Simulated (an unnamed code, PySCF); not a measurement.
How long does CCSD(T) take for C5H6F3?

C5H6F3 (SMILES C[CH+]C=CC(F)(F)F) has 14 atoms, and is taken here with a charge of +1 and with spin multiplicity 1. A run at the CCSD(T)/def2-SVP level (142 basis functions) finished in 44 s in the unnamed code, on 4 threads of an Arm Neoverse V1.

Neighbour distances: C–F 1.33 Å, C–C 1.37 to 1.51 Å, C–H 1.10 to 1.11 Å. Single points, computed with the unnamed code. Hardware for each run: 4 threads of an Arm Neoverse V1.

Method   Basis                       Energy (hartree)  Correlation energy (hartree)  Wall time  Notes
MP2      def2-TZVPP (332 functions)  −492.56978        −1.51412                      9.9 s      8 frozen orbitals
CCSD(T)  def2-SVP (142 functions)    −491.74208        −1.27719                      44 s       8 frozen orbitals

No ratio is drawn from the two times, since the runs differ in settings.

Another geometry was used too. Neighbour distances: C–F 1.33 Å, C–C 1.36 to 1.52 Å, C–H 1.09 to 1.10 Å. NMR calculation, run with PySCF 2.14.0 (with in-house routines). Settings: pcSseg-1 (166 functions); density fitting; continuum solvent, cyclohexane; PBE0. Result: mean C shielding 27.7 ppm, mean H shielding 24.66 ppm, HOMO–LUMO gap 5.36 eV.

Another geometry was used too. Neighbour distances: C–F 1.33 Å, C–C 1.35 to 1.52 Å, C–H 1.08 to 1.10 Å. Single point, run with the unnamed code. Settings: def2-SVP (142 functions); no search from other starts. r²SCAN-D4 took 1.9 s on 4 threads of an Arm Neoverse V1. Result: energy −492.71823 hartree.

The CCSD(T)/def2-SVP run was launched with:
    dft run input.yaml --threads 4 --pin off --max-ram 7830MiB --events-out events.jsonl --progress --plain --runs-dir runs

Each time is the wall time of a single run on a host shared with other jobs, which makes it rough. The times of the unnamed code are those of a development build of December 2026. Unless noted, its times include a search for a lower state from other starts. Results belong to these settings; their convergence is not shown here.
